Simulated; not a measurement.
# C4H10Sn at 2 levels of theory: results, times and hardware

C4H10Sn has 15 atoms, and is taken here as neutral and with spin multiplicity 1. A run at the r²SCAN-D4/def2-SVP level (132 basis functions) took 2.3 s, on 2 threads of an Arm Neoverse V2. Every run below took under ten seconds.

Neighbour distances: C–C 1.34 to 1.52 Å, Sn–H 1.80 Å, C–H 1.08 to 1.10 Å. No bond of normal length joins C4H8 and SnH2, which come within 2.57 Å. Single points, run with an electronic-structure code. Hardware for each run: 2 threads of an Arm Neoverse V2.
- r²SCAN-D4 (def2-SVP, 132 functions; no search from other starts; core potential): 2.3 s; energy −372.54617 hartree
- HF (STO-3G, 57 functions): 0.52 s; energy −6118.62600 hartree

No ratio is drawn from the two times, since the runs differ in settings.

The r²SCAN-D4/def2-SVP run was launched with `dft run input.yaml --threads 2 --pin off --max-ram 4350MiB --events-out events.jsonl --progress --plain --runs-dir runs`.

Times are wall-clock times, each measured once on a shared host, where other jobs can slow it. The program was a development build of December 2026, and later builds may differ in speed. Unless noted, its times include a search for a lower state from other starts. Results belong to these settings; their convergence is not shown here.
